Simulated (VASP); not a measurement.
# USb: results and run times by method

The system is a crystal of composition USb. A run at the r²SCAN level (2 atoms, 11×11×11 k mesh) finished in 12 min in VASP, with 1 MPI rank on an AMD EPYC 9R14 (Zen 4).

Cell: 2 atoms, space group Fm-3m, edges of 4.378 Å, angles of 60°, 29.66 Å³ per atom. Single points with populations, computed with VASP 6.6.1. Settings: spin-polarised.

| Method | Basis | k mesh | Gap (eV) | Pressure (GPa) | Net moment (μB) | Wall time | Hardware | Notes |
| --- | --- | --- | --- | --- | --- | --- | --- | --- |
| LDA | PAW (Sb, U), 500 eV | 12×12×12 | none | −5.4 | 2.60 | 79 s | 1 MPI rank, Intel Xeon Platinum 8375C (Ice Lake) | also fields on a grid |
| PBE | PAW (Sb, U), 500 eV | 10×10×10 | none | 0.0 | 2.70 | 1.7 min | 1 MPI rank, AMD EPYC 7R13 (Zen 3) |  |
| r²SCAN | PAW (Sb, U), 800 eV | 11×11×11 | none | 5.2 | 2.80 | 12 min | 1 MPI rank, AMD EPYC 9R14 (Zen 4) | also fields on a grid |

No ratio to PBE is drawn for r²SCAN, since the runs differ in hardware and settings. The time of r²SCAN includes a first step with PBE, which took 3.2 min. A busy host probably lengthened the run of PBE.

Each step of the r²SCAN run was launched with `mpirun -np 1 vasp_std > vasp.out`.

Times are wall-clock times, each measured once on a shared host, where other jobs can slow it. Some runs may not have reached the lowest state. The results hold for the settings shown, and need not be converged.
